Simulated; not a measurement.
# How long does PBE-QIDH take for Si11?

Si11 has 11 atoms, and is taken here as neutral and with spin multiplicity 3, which need not be its ground state. A run at the PBE-QIDH/def2-SVP level (198 basis functions) took 12 s, on 4 threads of an AMD EPYC 9R45 (Zen 5), building on an earlier run.

Neighbour distances: Si–Si 2.27 to 2.69 Å. Single points, computed with an electronic-structure code. Settings: def2-SVP (198 functions); unrestricted; no search from other starts. Each one ran with 4 threads of an AMD EPYC 9R45 (Zen 5).

| Method | Energy (hartree) | Wall time | Notes |
| --- | --- | --- | --- |
| PBE-D4 | −3181.84371 | 3.7 s | started from an earlier run |
| PBE0-D4 | −3182.08400 | 9.5 s |  |
| PBE-QIDH | −3180.98830 | 12 s | 55 frozen orbitals; started from an earlier run |

No ratio to PBE-D4 is drawn for PBE0-D4 or PBE-QIDH, because of different settings or a start from an earlier run.

The PBE-QIDH run was launched with `dft run in.yaml --threads 4 --pin off --events-out ev --progress --plain --max-ram 6963MiB`.

Times are wall-clock times, each measured once on a shared host, where other jobs can slow it. The times of the program are those of a development build of December 2026. Results belong to these settings; their convergence is not shown here.
